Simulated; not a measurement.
# How long does PBE0 take for C18H23ClN2Si?

C18H23ClN2Si has 45 atoms, and is taken here with a charge of +1 and with spin multiplicity 2. A run at the PBE0-D4/def2-TZVP level (832 basis functions) took 12 s, on one NVIDIA H100 GPU and 2 threads of an AMD EPYC 7R13 (Zen 3). Every run below took under a minute.

Neighbour distances include: Si–Cl 2.12 Å, Si–C 1.88 to 1.89 Å, N–N 1.27 Å, C–N 1.41 Å. Single points, computed with an electronic-structure code. Settings: def2-TZVP (832 functions); unrestricted; no search from other starts; density fitting. Each one ran with one NVIDIA H100 GPU and 2 threads of an AMD EPYC 7R13 (Zen 3).

| Method | Energy (hartree) | Wall time | Notes |
| --- | --- | --- | --- |
| BLYP-D4 | −1558.80300 | 8.0 s | started from an earlier run |
| PBE-D4 | −1557.72182 | 13 s | started from an earlier run |
| PBE0-D4 | −1557.84958 | 12 s |  |

No ratio to PBE-D4 is drawn for PBE0-D4, since the runs differ in settings.

The PBE0-D4 run was launched with `dft run in.yaml --threads 2 --pin off --events-out ev --progress --plain --max-ram 31744MiB --backend cuda --devices 0, --max-vram 18GiB`.

Times are wall-clock times, each measured once on a host shared with other jobs, which makes it rough. Other jobs may have used the GPU too. The program was a development build of December 2026, and later builds may differ in speed. Results belong to these settings; their convergence is not shown here.
